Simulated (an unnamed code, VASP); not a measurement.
What HSE06 cost for In4Ga6As10

The system is an interface cell of composition In4Ga6As10. A run at the HSE06 level (20 atoms, 4×4×1 k mesh) finished in 37 s in the unnamed code, on one NVIDIA H100 GPU and 4 threads of an AMD EPYC 7R13 (Zen 3).

Cell: 20 atoms, edges of 4.304, 4.304 and 27.872 Å, angles of 90°. Single points with forces, populations and analysis of states, computed with the unnamed code. Settings: a 4×4×1 k mesh; no spin polarisation. Each one ran with one NVIDIA H100 GPU and 4 threads of an AMD EPYC 7R13 (Zen 3).

Method  Basis        Gap (eV)  Largest force (eV/Å)  Wall time
r²SCAN  PAW, 500 eV  0.01      0.032                 5.1 s
HSE06   PAW, 420 eV  0.29      0.012                 37 s

No ratio is drawn from the two times, since the runs differ in settings.

The cell is the same as above. Single points with forces and stress, computed with VASP 6.6.1. Settings: no spin polarisation.

Method  Basis                         k mesh  Gap (eV)  Largest force (eV/Å)  Hardware                                 Notes
PBEsol  PAW (As, Ga_d, In_d), 400 eV  6×6×1   0.27      0.002                 1 MPI rank, Intel Xeon                   also fields on a grid
r²SCAN  PAW (As, Ga_d, In_d), 440 eV  4×4×1   0.02      0.030                 1 MPI rank, Intel Xeon (Emerald Rapids)

The HSE06 run was launched with:
    dft run in.yaml --threads 4 --pin off --max-ram 38950MiB --runs-dir r --events-out ev --progress --plain --backend cuda --devices 0, --max-vram 37GiB

Times are wall-clock times, each measured once on a shared host, where other jobs can slow it. Other jobs may have used the GPU too. The unnamed code was a development build of December 2026, and later builds may differ in speed. Gaps lie between the cell's highest filled and lowest empty level on the k mesh. The results hold for the settings shown, and need not be converged.
